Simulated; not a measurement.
# Timings for C10H23P: BLYP, CCSD(T) and more

C10H23P (SMILES CC(C)P(C(C)C)C(C)(C)C) has 34 atoms, and is taken here as neutral and with spin multiplicity 1. A run at the CCSD(T)/def2-TZVPP level (674 basis functions) finished in 2.4 min, on one NVIDIA H100 GPU and 11 threads of an AMD EPYC 7R13 (Zen 3). Every run below took under five minutes.

Neighbour distances: C–P 1.87 to 1.90 Å, C–C 1.52 to 1.53 Å, C–H 1.09 to 1.10 Å. Single points, computed with an electronic-structure code. Each one ran with one NVIDIA H100 GPU and 11 threads of an AMD EPYC 7R13 (Zen 3).

| Method | Basis | Energy (hartree) | Correlation energy (hartree) | HOMO–LUMO gap (eV) | Dipole (D) | Wall time | Notes |
| --- | --- | --- | --- | --- | --- | --- | --- |
| BLYP-D4 | def2-TZVPP (674 functions) | −736.23393 | – | 4.96 | – | 2.6 s |  |
| revPBE-D4 | def2-TZVPP (674 functions) | −736.33004 | – | 5.09 | – | 2.8 s |  |
| B97M-V | def2-TZVPP (674 functions) | −736.36498 | – | 5.42 | – | 3.9 s |  |
| r²SCAN-D4 | def2-TZVPP (674 functions) | −736.16083 | – | 5.63 | 1.29 | 3.5 s | also forces |
| HSE06-D4 | def2-TZVPP (674 functions) | −735.80123 | – | 6.16 | – | 3.8 s |  |
| LC-ωPBE | def2-TZVPP (674 functions) | −736.08712 | – | 11.62 | – | 3.5 s |  |
| PBE0-D4 | def2-TZVPP (674 functions) | −735.83641 | – | 6.93 | – | 2.8 s |  |
| PBE-QIDH | def2-TZVPP (674 functions) | −735.67906 | – | – | – | 4.4 s | 15 frozen orbitals |
| MP2 | def2-QZVPP (1330 functions) | −735.04527 | −2.06843 | – | – | 9.5 s | 15 frozen orbitals |
| RPA@PBE | def2-TZVPP (674 functions) | −736.11605 | −3.27919 | – | – | 4.6 s | 15 frozen orbitals |
| CCSD(T) | def2-TZVPP (674 functions) | −735.10025 | −2.15157 | – | – | 2.4 min | 15 frozen orbitals |

No ratio to BLYP-D4/def2-TZVPP is drawn for the higher levels, because of different settings or a GPU on a shared host.

The CCSD(T)/def2-TZVPP run was launched with `dft run in.yaml --threads 11 --pin off --events-out ev --progress --plain --max-ram 166912MiB --backend cuda --devices 0, --max-vram 75GiB`.

Each time is the wall time of a single run on a shared host, where other jobs can slow it. The times of the program are those of a development build of December 2026. Unless noted, its times include a search for a lower state from other starts. The results hold for the settings shown, and need not be converged.
